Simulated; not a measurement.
# What PBE and RPA@PBE cost for C4H4CuF3N2

C4H4CuF3N2 has 14 atoms, and is taken here as neutral and with spin multiplicity 1. A run at the RPA@PBE/def2-TZVP level (348 basis functions) finished in 17 s, on 4 threads of an Arm Neoverse V2, building on an earlier run.

Neighbour distances include: Cu–N 1.91 Å, Cu–C 1.93 Å, C–F 1.38 Å, N–N 1.35 Å. Single points, computed with an electronic-structure code. Settings: no search from other starts. Each run used 4 threads of an Arm Neoverse V2.

| Method | Basis | Energy (hartree) | Correlation energy (hartree) | HOMO–LUMO gap (eV) | Dipole (D) | Wall time | Notes |
| --- | --- | --- | --- | --- | --- | --- | --- |
| PBE-D4 | def2-TZVP (348 functions) | −2203.82757 | – | 2.83 | 9.89 | 6.0 s | started from an earlier run; also forces |
| B97M-V | def2-TZVP (348 functions) | −2204.17808 | – | 3.13 | – | 20 s | started from an earlier run |
| r²SCAN-D4 | def2-TZVP (348 functions) | −2204.37011 | – | 3.05 | – | 9.5 s | started from an earlier run |
| HF | STO-3G (67 functions) | −2173.65475 | – | 6.59 | – | 1.1 s |  |
| BHLYP-D4 | def2-TZVP (348 functions) | −2204.30704 | – | 7.21 | – | 10 s | started from an earlier run |
| PBE0-D4 | def2-TZVP (348 functions) | −2203.81487 | – | 4.92 | – | 10 s | started from an earlier run |
| ωB97M-V | def2-TZVP (348 functions) | −2204.39101 | – | 9.42 | – | 22 s | started from an earlier run |
| MP2 | def2-TZVP (348 functions) | −2202.39471 | −2.24268 | – | – | 11 s | 18 frozen orbitals; started from an earlier run |
| RPA@PBE | def2-TZVP (348 functions) | −2203.24996 | −3.24949 | – | – | 17 s | 18 frozen orbitals; started from an earlier run |

No ratio to PBE-D4/def2-TZVP is drawn for the higher levels, since the runs differ in settings.

The RPA@PBE/def2-TZVP run was launched with `dft run in.yaml --threads 4 --pin off --events-out ev --progress --plain --max-ram 4787MiB`.

Times are wall-clock times, each measured once on a host shared with other jobs, which makes it rough. The times of the program are those of a development build of December 2026. The results hold for the settings shown, and need not be converged.
